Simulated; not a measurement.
AlSiH4O at 6 levels of theory: results, times and hardware

AlSiH4O (SMILES [O][AlH][SiH3]) has 7 atoms, and is taken here as neutral and with spin multiplicity 2. A run at the CCSD(T)/def2-TZVPP level (171 basis functions) finished in 71 s, on 2 threads of an Intel Xeon 6975P-C (Granite Rapids).

Neighbour distances: Al–Si 2.46 Å, Al–O 1.72 Å, Si–H 1.49 Å, Al–H 1.58 Å. Single points, computed with an electronic-structure code. Settings: def2-TZVPP (171 functions); unrestricted. Hardware for each run: 2 threads of an Intel Xeon 6975P-C (Granite Rapids).

Method     Energy (hartree)  Correlation energy (hartree)  Wall time  Notes
PBE-D4     −609.18197        –                             5.5 s
r²SCAN-D4  −609.46031        –                             7.0 s
B3LYP-D4   −609.60863        –                             8.5 s
PBE0-D4    −609.23160        –                             11 s
ωB97M-V    −609.47546        –                             31 s
CCSD(T)    −608.53236        −0.45297                      71 s       11 frozen orbitals

No ratio to PBE-D4 is drawn for the higher levels, because of different settings or searches for a lower state.

The CCSD(T) run was launched with:
    dft run in.yaml --threads 2 --pin off --events-out ev --progress --plain --max-ram 4352MiB

Each time is the wall time of a single run on a host shared with other jobs, which makes it rough. The program was a development build of December 2026, and later builds may differ in speed. Unless noted, its times include a search for a lower state from other starts. The results hold for the settings shown, and need not be converged.
